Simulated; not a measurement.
# Ge13F20 at 3 levels of theory: results, times and hardware

Ge13F20 has 33 atoms, and is taken here with a charge of +1 and with spin multiplicity 2. A run at the PBE0-D4/def2-TZVP level (1244 basis functions) needed 35 s, on one NVIDIA H100 GPU and 11 threads of an AMD EPYC 7R13 (Zen 3). Every run below took under a minute.

Neighbour distances: Ge–Ge 2.47 to 2.50 Å, Ge–F 1.75 to 1.86 Å. Single points, computed with an electronic-structure code. Settings: def2-TZVP (1244 functions); unrestricted; no search from other starts; density fitting. Hardware for each run: one NVIDIA H100 GPU and 11 threads of an AMD EPYC 7R13 (Zen 3).

| Method | Energy (hartree) | Wall time | Notes |
| --- | --- | --- | --- |
| PBE-D4 | −28993.70896 | 15 s | started from an earlier run |
| PBE0-D4 | −28994.27907 | 35 s |  |
| r²SCANh-D4 | −28998.41482 | 37 s | started from an earlier run |

No ratio to PBE-D4 is drawn for PBE0-D4 or r²SCANh-D4, because of different settings or a start from an earlier run.

The PBE0-D4 run was launched with `dft run in.yaml --threads 11 --pin off --events-out ev --progress --plain --max-ram 174080MiB --backend cuda --devices 0, --max-vram 75GiB`.

Each time is the wall time of a single run on a shared host, where other jobs can slow it. The times of the program are those of a development build of December 2026. The results hold for the settings shown, and need not be converged.
